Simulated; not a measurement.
The cost of calculations on CH2F2Si2

CH2F2Si2 has 7 atoms, and is taken here as neutral and with spin multiplicity 1. A run at the r²SCAN-D4/def2-SVP level (88 basis functions) took 1.0 s, on 1 thread of an AMD EPYC 9R45 (Zen 5).

Neighbour distances: Si–F 1.61 Å, Si–C 1.75 to 1.77 Å, Si–H 1.45 Å, F–H 1.02 Å. No bond of normal length joins CHFSi2 and HF, which come within 1.59 Å. Single points, computed with an electronic-structure code. Each one ran with 1 thread of an AMD EPYC 9R45 (Zen 5).

Method     Basis                    Energy (hartree)  HOMO–LUMO gap (eV)  Wall time  Notes
r²SCAN-D4  def2-SVP (88 functions)  −817.37559        2.68                1.0 s      no search from other starts
HF         STO-3G (35 functions)    −805.58367        –                   0.12 s

No cost ratio is given, since the runs differ in settings.

The r²SCAN-D4/def2-SVP run was launched with:
    dft run input.yaml --threads 1 --pin off --max-ram 2610MiB --events-out events.jsonl --progress --plain --runs-dir runs

Each time is the wall time of a single run on a shared host, where other jobs can slow it. The times of the program are those of a development build of December 2026. Unless noted, its times include a search for a lower state from other starts. The results hold for the settings shown, and need not be converged.
